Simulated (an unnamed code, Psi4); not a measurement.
# C2H4Al at 6 levels of theory: results, times and hardware

C2H4Al (SMILES C#[C][AlH3-]) has 7 atoms, and is taken here with a charge of −1 and with spin multiplicity 3, which need not be its ground state. A run at the MP3/6-311+G** level (98 basis functions) took 25 s in Psi4, on 1 thread of an Intel Xeon 6975P-C (Granite Rapids).

Neighbour distances: Al–C 2.02 Å, C–C 1.21 Å, Al–H 1.62 Å, C–H 1.06 Å. Single points, computed with Psi4 1.11. Settings: unrestricted.

| Method | Basis | Energy (hartree) | Correlation energy (hartree) | Wall time | Hardware | Notes |
| --- | --- | --- | --- | --- | --- | --- |
| HF | 3-21G (39 functions) | −317.99265 | – | 3.6 s | 1 thread, Intel Xeon Platinum 8375C (Ice Lake) | also forces |
| B3LYP | 6-31G* (57 functions) | −320.82103 | – | 58 s | 1 thread, Intel Xeon Platinum 8375C (Ice Lake) | Cartesian functions; also forces |
| ωB97X-V | 6-311+G** (98 functions) | −320.78052 | – | 7.7 min | 1 thread, Intel Xeon 6975P-C (Granite Rapids) |  |
| B2PLYP | 6-311+G** (98 functions) | −320.63305 | – | 54 s | 1 thread, Intel Xeon Platinum 8488C (Sapphire Rapids) | 7 frozen orbitals; density fitting for correlation |
| MP3 | 6-311+G** (98 functions) | −320.14719 | −0.34349 | 25 s | 1 thread, Intel Xeon 6975P-C (Granite Rapids) | 7 frozen orbitals |

No ratio to HF/3-21G is drawn for the higher levels, since the runs differ in hardware or settings. The highest filled level lies above zero in at least one run, where the extra charge is then held only by the finite basis.

Neighbour distances: Al–C 2.02 Å, C–C 1.21 Å, Al–H 1.62 Å, C–H 1.06 Å. Single point, run with the unnamed code. Settings: def2-SVPD (96 functions); unrestricted; no search from other starts. r²SCAN-D4 result: energy −320.62083 hartree.

The MP3/6-311+G** run was launched with `python run.py`.

Each time is the wall time of a single run on a shared host, where other jobs can slow it. The unnamed code was a development build of December 2026. Results belong to these settings; their convergence is not shown here.
